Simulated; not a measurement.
# How long does CCSD(T) take for SnH2SClF?

SnH2SClF has 6 atoms, and is taken here with a charge of +1 and with spin multiplicity 2. A run at the CCSD(T)/def2-TZVPP level (193 basis functions) finished in 10 s, on one NVIDIA H100 GPU and 2 threads of an AMD EPYC 7R13 (Zen 3).

Neighbour distances include: Sn–Cl 2.31 Å, Sn–S 2.37 Å, Sn–F 1.91 Å, Sn–H 1.69 Å. Single points, run with an electronic-structure code. Settings: unrestricted; core potential.

| Method | Basis | Energy (hartree) | Correlation energy (hartree) | Wall time | Hardware | Notes |
| --- | --- | --- | --- | --- | --- | --- |
| PBE-D4 | def2-TZVPP (193 functions) | −1173.08846 | – | 13 s | 2 threads, AMD EPYC 7R13 (Zen 3) |  |
| r²SCAN-D4 | def2-TZVPP (193 functions) | −1173.52083 | – | 23 s | 2 threads, AMD EPYC 7R13 (Zen 3) |  |
| B3LYP-D4 | def2-TZVPP (193 functions) | −1173.64450 | – | 15 s | 2 threads, AMD EPYC 7R13 (Zen 3) |  |
| PBE0-D4 | def2-TZVPP (193 functions) | −1173.15476 | – | 13 s | 2 threads, AMD EPYC 7R13 (Zen 3) |  |
| ωB97M-V | def2-TZVPP (193 functions) | −1173.40789 | – | 23 s | 2 threads, AMD EPYC 7R13 (Zen 3) |  |
| B2PLYP | def2-TZVPP (193 functions) | −1173.01086 | – | 12 s | 2 threads, AMD EPYC 7R13 (Zen 3) | 15 frozen orbitals |
| MP2 | def2-QZVPP (339 functions) | −1172.01210 | −1.16529 | 12 s | 1 × NVIDIA H100 + 2 threads, AMD EPYC 7R13 (Zen 3) | 15 frozen orbitals |
| CCSD(T) | def2-TZVPP (193 functions) | −1171.77602 | −0.96219 | 10 s | 1 × NVIDIA H100 + 2 threads, AMD EPYC 7R13 (Zen 3) | 15 frozen orbitals |

No ratio to PBE-D4/def2-TZVPP is drawn for the higher levels, because of different hardware or settings or searches for a lower state.

The CCSD(T)/def2-TZVPP run was launched with `dft run in.yaml --threads 2 --pin off --events-out ev --progress --plain --max-ram 22528MiB --backend cuda --devices 0, --max-vram 18GiB`.

Times are wall-clock times, each measured once on a host shared with other jobs, which makes it rough. Other jobs may have used the GPU too. The times of the program are those of a development build of December 2026. Unless noted, its times include a search for a lower state from other starts. The results hold for the settings shown, and need not be converged.
